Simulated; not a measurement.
# The cost of calculations on CuAl3

The system is a crystal of composition CuAl3. A run at the r²SCAN level (16 atoms, 6×4×6 k mesh) finished in 54 s, on 1 thread of an Intel Xeon 6975P-C (Granite Rapids).

Cell: 16 atoms, space group Pnma, edges of 6.350, 7.645 and 5.151 Å, angles of 90°, 15.63 Å³ per atom. Single points with forces and stress, run with an electronic-structure code. Settings: a 6×4×6 k mesh; no spin polarisation. Each one ran with 1 thread of an Intel Xeon 6975P-C (Granite Rapids).
- PBE (plane waves to 420 eV with PAW; also bands on a path, DOS, populations and fields on a grid): 2.0 min; no gap, pressure 0.0 GPa, largest force 0.005 eV/Å
- r²SCAN (plane waves to 500 eV with PAW): 54 s; no gap, pressure −3.0 GPa, largest force 0.066 eV/Å

No cost ratio is given, since the runs differ in settings.

The r²SCAN run was launched with `dft run input.yaml --threads 1 --pin off --max-ram 2560MiB --backend cpu --events-out ev --progress --plain --runs-dir out`.

Times are wall-clock times, each measured once on a shared host, where other jobs can slow it. The program was a development build of December 2026, and later builds may differ in speed. Results belong to these settings; their convergence is not shown here.
